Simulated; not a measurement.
# What PBE and RPA@PBE cost for MnH6O3Cl3

MnH6O3Cl3 has 13 atoms, and is taken here with a charge of −1 and with spin multiplicity 6, which need not be its ground state. A run at the RPA@PBE/def2-SVPD level (232 basis functions) took 20 s, on 4 threads of an Arm Neoverse V1, building on an earlier run. Every run below took under a minute.

Neighbour distances: Mn–Cl 2.34 to 2.50 Å, Mn–O 2.26 to 2.36 Å, O–H 0.96 to 0.99 Å. No bond of normal length joins MnH4O2Cl3 and H2O, which come within 1.75 Å. Single points, run with an electronic-structure code. Settings: unrestricted; no search from other starts; started from an earlier run. Hardware for each run: 4 threads of an Arm Neoverse V1.

| Method | Basis | Energy (hartree) | Correlation energy (hartree) | Wall time | Notes |
| --- | --- | --- | --- | --- | --- |
| PBE-D4 | def2-SVP (157 functions) | −2759.41393 | – | 5.5 s | also forces |
| r²SCAN-D4 | def2-SVP (157 functions) | −2760.26924 | – | 12 s |  |
| PBE0-D4 | def2-SVP (157 functions) | −2759.57963 | – | 4.8 s |  |
| MP2 | def2-SVPD (232 functions) | −2757.44008 | −1.36689 | 14 s | 23 frozen orbitals |
| RPA@PBE | def2-SVPD (232 functions) | −2758.09131 | −2.13687 | 20 s | 23 frozen orbitals |

No ratio to PBE-D4/def2-SVP is drawn for the higher levels, since the runs differ in settings.

The RPA@PBE/def2-SVPD run was launched with `dft run in.yaml --threads 4 --pin off --events-out ev --progress --plain --max-ram 4787MiB`.

Times are wall-clock times, each measured once on a host shared with other jobs, which makes it rough. The times of the program are those of a development build of December 2026. The results hold for the settings shown, and need not be converged.
